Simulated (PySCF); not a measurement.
# C8H12O2 at 2 levels of theory: results, times and hardware

C8H12O2 (SMILES C=CC=CC(C)OC(C)=O) has 22 atoms, and is taken here as neutral and with spin multiplicity 1. A run at the PBE0/def2-SVP level (200 basis functions) finished in 15 s in PySCF, on 1 thread of an Arm Neoverse V2.

Neighbour distances: C–O 1.20 to 1.44 Å, C–C 1.33 to 1.53 Å, C–H 1.08 to 1.10 Å. NMR calculation, computed with PySCF 2.14.0 (with in-house routines). Settings: 6-31G* (164 functions); density fitting. WP04 took 24 s on 1 thread of an Arm Neoverse V2. Result: mean C shielding 92.7 ppm, mean H shielding 29.07 ppm, HOMO–LUMO gap 5.26 eV.

The geometry is the same as above. Single point, computed with PySCF 2.14.0 (with in-house routines). Settings: def2-SVP (200 functions); density fitting. PBE0 took 15 s on 1 thread of an Arm Neoverse V2. Result: energy −461.61986 hartree, HOMO–LUMO gap 6.24 eV, dipole 1.81 D.

Times are wall-clock times, each measured once on a host shared with other jobs, which makes it rough. Results belong to these settings; their convergence is not shown here.
